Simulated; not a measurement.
CH4BF at 7 levels of theory: results, times and hardware

CH4BF has 7 atoms, and is taken here with a charge of +1 and with spin multiplicity 2. A run at the CCSD(T)/def2-QZVPP level (291 basis functions) took 18 s, on one NVIDIA H100 GPU and 2 threads of an AMD EPYC 7R13 (Zen 3).

Neighbour distances: B–F 1.33 Å, B–C 1.55 Å, C–H 1.09 to 1.10 Å, B–H 1.20 Å. Single points, run with an electronic-structure code. Settings: unrestricted.

Method     Basis                       Energy (hartree)  Correlation energy (hartree)  Wall time  Hardware                                            Notes
PBE-D4     def2-TZVPP (149 functions)  −164.71646        –                             2.9 s      2 threads, AMD EPYC 7R13 (Zen 3)
r²SCAN-D4  def2-TZVPP (149 functions)  −164.82453        –                             3.2 s      2 threads, AMD EPYC 7R13 (Zen 3)
B3LYP-D4   def2-TZVPP (149 functions)  −164.91694        –                             3.1 s      2 threads, AMD EPYC 7R13 (Zen 3)
PBE0-D4    def2-TZVPP (149 functions)  −164.71984        –                             2.2 s      2 threads, AMD EPYC 7R13 (Zen 3)
ωB97M-V    def2-TZVPP (149 functions)  −164.83043        –                             8.0 s      2 threads, AMD EPYC 7R13 (Zen 3)
B2PLYP     def2-TZVPP (149 functions)  −164.78051        –                             4.0 s      2 threads, AMD EPYC 7R13 (Zen 3)                    3 frozen orbitals
CCSD(T)    def2-TZVPP (149 functions)  −164.58226        −0.55242                      13 s       1 × NVIDIA H100 + 2 threads, AMD EPYC 7R13 (Zen 3)  3 frozen orbitals
CCSD(T)    def2-QZVPP (291 functions)  −164.62655        −0.58878                      18 s       1 × NVIDIA H100 + 2 threads, AMD EPYC 7R13 (Zen 3)  3 frozen orbitals

No ratio to PBE-D4/def2-TZVPP is drawn for the higher levels, because of different hardware or settings or searches for a lower state. A busy host probably lengthened the runs of CCSD(T)/def2-TZVPP and CCSD(T)/def2-QZVPP.

The CCSD(T)/def2-QZVPP run was launched with:
    dft run in.yaml --threads 2 --pin off --events-out ev --progress --plain --max-ram 32768MiB --backend cuda --devices 0, --max-vram 18GiB

Times are wall-clock times, each measured once on a host shared with other jobs, which makes it rough. Other jobs may have used the GPU too. The program was a development build of December 2026, and later builds may differ in speed. Unless noted, its times include a search for a lower state from other starts. Results belong to these settings; their convergence is not shown here.
